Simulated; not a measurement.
# The cost of calculations on Ge13Si3C16

The system is a periodic cell of composition Ge13Si3C16. A run at the HSE06 level (64 atoms, 1×1×1 k mesh) finished in 62 s, on one NVIDIA H100 GPU and 2 threads of an AMD EPYC 7R13 (Zen 3). Every run below took under five minutes.

Cell: 64 atoms, edges of 9.051 Å, angles of 90°, 11.58 Å³ per atom. Single point with forces, populations and analysis of states, run with an electronic-structure code. Settings: plane waves to 420 eV with PAW; a 1×1×1 k mesh; no spin polarisation. HSE06 took 62 s on one NVIDIA H100 GPU and 2 threads of an AMD EPYC 7R13 (Zen 3). Result: largest force 0.105 eV/Å.

At one k point in this cell, the results of HSE06 may be off.

Starting cell: 64 atoms, space group P1, edges of 9.051 Å, angles of 90°, 11.58 Å³ per atom. Relaxation of the atoms and part of the cell, run with an electronic-structure code. Further output: populations. Settings: plane waves to 420 eV with PAW; a 1×1×1 shifted k mesh; no spin polarisation; symmetry off. PBEsol took 37 s on one NVIDIA H100 GPU and 2 threads of an AMD EPYC 7R13 (Zen 3). Result: relaxed volume 11.58 Å³/atom, gap 2.48 eV.

The HSE06 run was launched with `dft run in.yaml --threads 2 --pin off --max-ram 30400MiB --runs-dir r --events-out ev --progress --plain --backend cuda --devices 0, --max-vram 18GiB`.

Times are wall-clock times, each measured once on a shared host, where other jobs can slow it. Other jobs may have used the GPU too. The times of the program are those of a development build of December 2026. Gaps are read on the k mesh, which can miss the band edges. The results hold for the settings shown, and need not be converged.
